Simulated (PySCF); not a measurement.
# How long does B3LYP take for C8H8?

C8H8 (SMILES C1=CC2C3C=CC1C23) has 16 atoms, and is taken here as neutral and with spin multiplicity 1. An NMR calculation at the B3LYP/pcSseg-1 level (176 basis functions) finished in 22 s in PySCF, on 1 thread of an Arm Neoverse V1.

Neighbour distances: C–C 1.35 to 1.60 Å, C–H 1.09 to 1.10 Å. NMR calculations, computed with PySCF 2.14.0 (with in-house routines). Settings: pcSseg-1 (176 functions); density fitting; continuum solvent, methanol. Each one ran with 1 thread of an Arm Neoverse V1.

| Method | Mean C shielding (ppm) | Mean H shielding (ppm) | HOMO–LUMO gap (eV) | Wall time |
| --- | --- | --- | --- | --- |
| B3LYP | 85.8 | 27.06 | 6.20 | 22 s |
| PBE0 | 91.5 | 26.86 | 6.61 | 22 s |

Each time is the wall time of a single run on a shared host, where other jobs can slow it. The results hold for the settings shown, and need not be converged.
